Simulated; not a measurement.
# What PBE and r²SCAN cost for Rb4LiSe4O14

The system is a periodic cell of composition Rb4LiSe4O14. A run at the r²SCAN level (23 atoms, 5×5×5 k mesh) finished in 27 min, on 2 threads of an Intel Xeon at 2.5 GHz (Skylake/Cascade Lake).

Cell: 23 atoms, space group P1, edges of 7.833, 7.996 and 8.399 Å, angles of 115.7°, 95.4° and 94.1°, 20.35 Å³ per atom. Single points with forces, stress, populations and field gradients, computed with an electronic-structure code. Settings: a 5×5×5 k mesh; no spin polarisation. Each one ran with 2 threads of an Intel Xeon at 2.5 GHz (Skylake/Cascade Lake).

| Method | Basis | Gap (eV) | Pressure (GPa) | Largest force (eV/Å) | Wall time |
| --- | --- | --- | --- | --- | --- |
| PBE | PAW, 420 eV | none | −0.6 | 0.362 | 16 min |
| r²SCAN | PAW, 500 eV | none | −3.8 | 1.190 | 27 min |

No ratio is drawn from the two times, since the runs differ in settings.

The r²SCAN run was launched with `dft run input.yaml --threads 2 --pin off --max-ram 5120MiB --backend cpu --events-out ev --progress --plain --runs-dir out`.

Times are wall-clock times, each measured once on a host shared with other jobs, which makes it rough. The times of the program are those of a development build of December 2026. Results belong to these settings; their convergence is not shown here.
